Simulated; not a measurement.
# CH3BGa at 2 levels of theory: results, times and hardware

CH3BGa (SMILES [CH2][BH][Ga]) has 6 atoms, and is taken here as neutral and with spin multiplicity 2. A run at the r²SCAN-D4/def2-SVP level (75 basis functions) needed 6.9 s, on 1 thread of an Arm Neoverse N1. Every run below took under ten seconds.

Neighbour distances: Ga–B 2.22 Å, B–C 1.43 Å, C–H 1.09 to 1.10 Å, B–H 1.17 Å. Single points, run with an electronic-structure code. Settings: unrestricted. Hardware for each run: 1 thread of an Arm Neoverse N1.
- r²SCAN-D4 (def2-SVP, 75 functions; no search from other starts): 6.9 s; energy −1989.18857 hartree
- HF (STO-3G, 31 functions): 7.8 s; energy −1964.40742 hartree

No cost ratio is given, since the runs differ in settings. ⟨S²⟩ of the unrestricted determinant reaches 1.67, against 0.75 for a pure spin state.

The r²SCAN-D4/def2-SVP run was launched with `dft run input.yaml --threads 1 --pin off --max-ram 2610MiB --events-out events.jsonl --progress --plain --runs-dir runs`.

Each time is the wall time of a single run on a host shared with other jobs, which makes it rough. The program was a development build of December 2026, and later builds may differ in speed. Unless noted, its times include a search for a lower state from other starts. The results hold for the settings shown, and need not be converged.
